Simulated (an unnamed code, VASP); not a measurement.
Timings for RbI: PBE, G₀W₀+BSE@PBE and more

The system is a crystal of composition RbI. A run at the G₀W₀+BSE@PBE level (2 atoms, 4×4×4 k mesh) took 4.2 min in VASP, with 4 MPI ranks on an Intel Xeon Platinum 8488C (Sapphire Rapids).

Cell: 2 atoms, space group Fm-3m, edges of 5.161 Å, angles of 60°, 48.60 Å³ per atom. Single points, computed with VASP 6.6.1. Settings: no spin polarisation.

Method        Basis                         k mesh  Gap (eV)  Lowest direct exciton (eV)  Pressure (GPa)  Wall time  Hardware                                                  Notes
PBE           PAW (I, Rb_sv), 520 eV        6×6×6   3.93      –                           0.9             7.0 s      8 MPI ranks, AMD EPYC 9R45 (Zen 5)                        also bands on a path
r²SCAN        PAW (I, Rb_sv), 520 eV        6×6×6   4.54      –                           0.5             2.8 min    4 MPI ranks, Intel Xeon Platinum 8488C (Sapphire Rapids)  also bands on a path
HSE06         PAW (I, Rb_sv), 520 eV        6×6×6   4.95      –                           0.7             5.4 min    8 MPI ranks, AMD EPYC 9R45 (Zen 5)                        PRECFOCK = Fast; also bands on a path
PBE0          PAW (I, Rb_sv), 520 eV        6×6×6   5.62      –                           0.7             5.2 min    8 MPI ranks, AMD EPYC 9R45 (Zen 5)                        PRECFOCK = Fast; also bands on a path
G₀W₀@PBE      PAW (I_GW, Rb_sv_GW), 500 eV  4×4×4   6.15      –                           –               4.2 min    4 MPI ranks, Intel Xeon Platinum 8488C (Sapphire Rapids)  378 bands; screening to 150 eV; PRECFOCK = Fast
evGW₀@PBE     PAW (I_GW, Rb_sv_GW), 500 eV  4×4×4   6.55      –                           –               12 min     4 MPI ranks, Intel Xeon Platinum 8488C (Sapphire Rapids)  378 bands; screening to 150 eV; 4 iterations; PRECFOCK = Fast
G₀W₀+BSE@PBE  PAW (I_GW, Rb_sv_GW), 500 eV  4×4×4   6.15      5.20                        –               4.2 min    4 MPI ranks, Intel Xeon Platinum 8488C (Sapphire Rapids)  378 bands; screening to 150 eV; BSE over 4 filled and 4 empty bands; PRECFOCK = Fast in GW

On like hardware and at like settings, PBE0 took about 45 times as long as PBE. No ratio to PBE is drawn for some of the others, since the runs differ in hardware and settings. From PBE to HSE06 the gap goes from 3.93 to 4.95 eV. The 6.15 eV of G₀W₀@PBE is a quasiparticle gap; its starting point has 3.93 eV. The exciton of G₀W₀+BSE@PBE is to be compared with that run's direct quasiparticle gap of 6.15 eV. The times of HSE06 and PBE0 include a first step with PBE, which took 5.6 s and 5.4 s. Of the 4.2 min for G₀W₀+BSE@PBE, the GW step itself took 2.9 min and the BSE step took 9.5 s.

Another cell: 2 atoms, space group Fm-3m, edges of 5.230 Å, angles of 60°, 50.59 Å³ per atom. Single points, computed with the unnamed code. Settings: no spin polarisation.

Method    Basis        k mesh  Gap (eV)  Pressure (GPa)  Hardware                                            Notes
PBE       PAW, 420 eV  6×6×6   3.85      0.4             2 threads, AMD EPYC 7R13 (Zen 3)                    also forces, stress and bands on a path
r²SCAN    PAW, 500 eV  6×6×6   4.45      0.0             2 threads, AMD EPYC 7R13 (Zen 3)                    also forces, stress and bands on a path
PBE0      PAW, 420 eV  4×4×4   5.53      0.2             1 × NVIDIA H100 + 2 threads, AMD EPYC 7R13 (Zen 3)  also forces, stress, bands on a path and fields on a grid
G₀W₀@PBE  PAW, 420 eV  4×4×4   6.05      –               1 × NVIDIA H100 + 2 threads, AMD EPYC 7R13 (Zen 3)  749 empty bands; screening to 220 eV; contour deformation

No ratio to PBE is drawn for r²SCAN, PBE0 or G₀W₀@PBE, since the runs differ in hardware or settings. The 6.05 eV of G₀W₀@PBE is a quasiparticle gap; its starting point has 3.85 eV.

Another cell: 2 atoms, space group Fm-3m, edges of 5.121 Å, angles of 60°, 47.49 Å³ per atom. Single points, computed with VASP 6.6.1. Settings: no spin polarisation.

Method   Basis                         k mesh  Gap (eV)  Pressure (GPa)  Correlation energy (eV/atom)  Wall time  Hardware                           Notes
LDA      PAW (I, Rb_sv), 500 eV        6×6×6   3.62      −0.7            –                             16 s       1 MPI rank, AMD EPYC 7R13 (Zen 3)  also fields on a grid
RPA@PBE  PAW (I_GW, Rb_sv_GW), 350 eV  3×3×3   –         –               −11.375                       69 min     1 MPI rank, AMD EPYC 7R43 (Zen 3)  response to 250 eV, extrapolated; PRECFOCK = Fast

No ratio is drawn from the two times, since the runs differ in hardware and settings. Of the 69 min for RPA@PBE, the RPA step itself took 68 min.

Starting cell: 2 atoms, space group Fm-3m, edges of 5.291 Å, angles of 60°, 52.38 Å³ per atom. Relaxations of cell and atoms, computed with the unnamed code. Settings: a 6×6×6 k mesh; no spin polarisation. Hardware for each run: 2 threads of an AMD EPYC 7R13 (Zen 3).

Method  Basis        Relaxed volume (Å³/atom)  Gap (eV)
PBEsol  PAW, 420 eV  48.56                     3.79
r²SCAN  PAW, 500 eV  50.59                     4.45

Each step of the G₀W₀+BSE@PBE run was launched with:
    mpirun -np 4 vasp_std > vasp.out

Times are wall-clock times, each measured once on a shared host, where other jobs can slow it. The unnamed code was a development build of December 2026. Gaps are read on the k mesh, which can miss the band edges. Results belong to these settings; their convergence is not shown here.
